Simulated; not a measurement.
# The cost of calculations on SiNH6O

SiNH6O has 9 atoms, and is taken here with a charge of −1 and with spin multiplicity 1. A run at the CCSD(T)/def2-TZVPPD level (227 basis functions) needed 16 s, on 4 threads of an AMD EPYC 9R45 (Zen 5). Every run below took under a minute.

Neighbour distances include: Si–O 1.72 Å, Si–N 1.77 Å, Si–H 1.53 to 1.62 Å, O–H 0.96 Å. Single points, run with an electronic-structure code. Each one ran with 4 threads of an AMD EPYC 9R45 (Zen 5).

| Method | Basis | Energy (hartree) | Correlation energy (hartree) | HOMO–LUMO gap (eV) | Wall time | Notes |
| --- | --- | --- | --- | --- | --- | --- |
| BLYP-D4 | def2-TZVPPD (227 functions) | −423.17864 | – | – | 0.70 s |  |
| PBE-D4 | def2-TZVPPD (227 functions) | −422.90904 | – | – | 0.65 s |  |
| B97M-V | def2-TZVPPD (227 functions) | −423.10730 | – | – | 1.8 s |  |
| r²SCAN-D4 | def2-TZVPPD (227 functions) | −423.11317 | – | – | 0.95 s |  |
| HF | STO-3G (25 functions) | −416.44747 | – | – | 0.05 s |  |
| HSE06-D4 | def2-TZVPPD (227 functions) | −422.92628 | – | – | 0.90 s |  |
| PBE0-D4 | def2-TZVPPD (227 functions) | −422.94020 | – | 5.22 | 0.75 s |  |
| ωB97M-V | def2-TZVPPD (227 functions) | −423.12990 | – | – | 2.0 s |  |
| B2PLYP | def2-TZVPPD (227 functions) | −422.99236 | – | – | 1.4 s | 7 frozen orbitals |
| MP2 | def2-QZVPPD (403 functions) | −422.53748 | −0.68638 | – | 4.1 s | 7 frozen orbitals |
| CCSD(T) | def2-TZVPPD (227 functions) | −422.53073 | −0.69506 | – | 16 s | 7 frozen orbitals |

On like hardware and at like settings, ωB97M-V/def2-TZVPPD took about 1.1 times as long as B97M-V/def2-TZVPPD, B2PLYP/def2-TZVPPD about 0.81 times and CCSD(T)/def2-TZVPPD about 8.6 times. A ratio under one can come from fewer iterations or a quieter host. No ratio to B97M-V/def2-TZVPPD is drawn for HSE06-D4/def2-TZVPPD, PBE0-D4/def2-TZVPPD or MP2/def2-QZVPPD, because of different settings or a very short run.

The CCSD(T)/def2-TZVPPD run was launched with `dft run in.yaml --threads 4 --pin off --events-out ev --progress --plain --max-ram 9574MiB`.

Each time is the wall time of a single run on a host shared with other jobs, which makes it rough. The times of the program are those of a development build of December 2026. Unless noted, its times include a search for a lower state from other starts. The results hold for the settings shown, and need not be converged.
